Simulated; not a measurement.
What PBE0 and CCSD(T) cost for C2H4F3LiSi

C2H4F3LiSi (SMILES [CH2+][CH-][SiH+2]12(F)[F+][Li-4]1[F+]2) has 11 atoms, and is taken here as neutral and with spin multiplicity 1. A run at the CCSD(T)/def2-SVP level (117 basis functions) needed 24 s, on 2 threads of an Arm Neoverse V1. Every run below took under a minute.

Neighbour distances include: Si–F 1.66 to 1.91 Å, Si–C 1.86 Å, Li–Si 2.71 Å, C–C 1.33 Å. Single points, computed with an electronic-structure code. Hardware for each run: 2 threads of an Arm Neoverse V1.

Method   Basis                       Energy (hartree)  Correlation energy (hartree)  HOMO–LUMO gap (eV)  Dipole (D)  Wall time  Notes
PBE0     def2-SVPD (177 functions)   −674.48673        –                             6.85                6.52        7.8 s      also forces
MP2      def2-TZVPP (272 functions)  −674.40267        −1.25255                      –                   –           9.3 s      10 frozen orbitals
CCSD(T)  def2-SVP (117 functions)    −673.57065        −0.99563                      –                   –           24 s       10 frozen orbitals

No ratio to PBE0/def2-SVPD is drawn for MP2/def2-TZVPP or CCSD(T)/def2-SVP, since the runs differ in settings.

The CCSD(T)/def2-SVP run was launched with:
    dft run input.yaml --threads 2 --pin off --max-ram 4350MiB --events-out events.jsonl --progress --plain --runs-dir runs

Times are wall-clock times, each measured once on a shared host, where other jobs can slow it. The program was a development build of December 2026, and later builds may differ in speed. Unless noted, its times include a search for a lower state from other starts. The results hold for the settings shown, and need not be converged.
